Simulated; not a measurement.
# What r²SCAN and CCSD(T) cost for C3H9BSi

C3H9BSi (SMILES BC1([SiH3])CC1) has 14 atoms, and is taken here as neutral and with spin multiplicity 1. A run at the CCSD(T)/def2-SVP level (119 basis functions) finished in 4.5 s, on 2 threads of an Intel Xeon 6975P-C (Granite Rapids). Every run below took under ten seconds.

Neighbour distances include: Si–C 1.87 Å, C–C 1.47 to 1.55 Å, B–C 1.54 Å, Si–H 1.49 to 1.50 Å. Single points, computed with an electronic-structure code. Each run used 2 threads of an Intel Xeon 6975P-C (Granite Rapids).
- MP2 (def2-TZVPP, 292 functions; 9 frozen orbitals): 5.1 s; energy −433.20842 hartree, correlation energy −0.73724 hartree
- CCSD(T) (def2-SVP, 119 functions; 9 frozen orbitals): 4.5 s; energy −432.90757 hartree, correlation energy −0.69141 hartree

No cost ratio is given, since the runs differ in settings.

Another geometry was used too. Neighbour distances include: Si–C 1.90 Å, C–C 1.50 to 1.51 Å, B–C 1.54 Å, Si–H 1.46 to 1.47 Å. Single point, computed with an electronic-structure code. Settings: def2-SVP (119 functions); no search from other starts. r²SCAN-D4 took 1.2 s on 2 threads of an Intel Xeon 6975P-C (Granite Rapids). Result: energy −433.69182 hartree, HOMO–LUMO gap 4.89 eV.

The CCSD(T)/def2-SVP run was launched with `dft run input.yaml --threads 2 --pin off --max-ram 5220MiB --events-out events.jsonl --progress --plain --runs-dir runs`.

Each time is the wall time of a single run on a host shared with other jobs, which makes it rough. The times of the program are those of a development build of December 2026. Unless noted, its times include a search for a lower state from other starts. The results hold for the settings shown, and need not be converged.
